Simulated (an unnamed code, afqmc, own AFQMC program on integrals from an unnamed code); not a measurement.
# CH2B: results and run times by method

CH2B has 4 atoms, and is taken here with a charge of −1 and with spin multiplicity 1. A run at the CCSD(T)/def2-QZVPPD level (192 basis functions) needed 3.5 s in the unnamed code, on one NVIDIA H100 GPU and 1 thread of an AMD EPYC 7R13 (Zen 3).

Neighbour distances: B–C 1.38 Å, C–H 1.09 Å. Single points, computed with the unnamed code.

| Method | Basis | Energy (hartree) | Correlation energy (hartree) | Wall time | Hardware | Notes |
| --- | --- | --- | --- | --- | --- | --- |
| PBE | def2-TZVPD (92 functions) | −63.97883 | – | 1.1 s | 1 thread, AMD EPYC 7R13 (Zen 3) | unrestricted |
| r²SCAN | def2-TZVPD (92 functions) | −64.03122 | – | 4.2 s | 1 thread, AMD EPYC 7R13 (Zen 3) | unrestricted |
| HF | aug-cc-pVDZ (64 functions) | −63.60466 | – | 8.0 s | 1 × NVIDIA H100 + 1 thread, AMD EPYC 7R13 (Zen 3) | unrestricted |
| B3LYP | def2-TZVPD (92 functions) | −64.09013 | – | 1.3 s | 1 thread, AMD EPYC 7R13 (Zen 3) | unrestricted |
| PBE0 | def2-TZVPD (92 functions) | −63.98712 | – | 1.6 s | 1 thread, AMD EPYC 7R13 (Zen 3) | unrestricted |
| ωB97M-V | def2-TZVPD (92 functions) | −64.04735 | – | 3.5 s | 1 thread, AMD EPYC 7R13 (Zen 3) | unrestricted |
| B2PLYP | def2-TZVPD (92 functions) | −64.01302 | – | 2.3 s | 1 thread, AMD EPYC 7R13 (Zen 3) | 2 frozen orbitals; unrestricted |
| CCSD(T) | def2-TZVPPD (108 functions) | −63.92129 | −0.30175 | 6.0 s | 1 × NVIDIA H100 + 1 thread, AMD EPYC 7R13 (Zen 3) | 2 frozen orbitals |
| CCSD(T) | def2-QZVPPD (192 functions) | −63.93772 | −0.31495 | 3.5 s | 1 × NVIDIA H100 + 1 thread, AMD EPYC 7R13 (Zen 3) | 2 frozen orbitals |
| CCSDT(Q) | aug-cc-pVDZ (64 functions) | −63.87076 | −0.26627 | 3.0 s | 1 × NVIDIA H100 + 1 thread, AMD EPYC 7R13 (Zen 3) | 2 frozen orbitals |

No ratio to PBE/def2-TZVPD is drawn for the higher levels, because of different hardware or settings or searches for a lower state. The highest filled level lies above zero in at least one run, where the extra charge is then held only by the finite basis.

The geometry is the same as above. Single point, run with afqmc (an in-house AFQMC program). Settings: aug-cc-pVDZ (64 functions); unrestricted; 10 correlated electrons; integrals made beforehand. AFQMC/CISD (phaseless, with the CISD trial state; statistical error 0.18 millihartree) result: energy −63.87052 hartree.

The CCSD(T)/def2-QZVPPD run was launched with `dft run in.yaml --threads 1 --pin off --events-out ev --progress --plain --max-ram 24576MiB --backend cuda --devices 0, --max-vram 18GiB`.

Times are wall-clock times, each measured once on a host shared with other jobs, which makes it rough. Other jobs may have used the GPU too. The unnamed code was a development build of December 2026, and later builds may differ in speed. Unless noted, its times include a search for a lower state from other starts. Results belong to these settings; their convergence is not shown here.
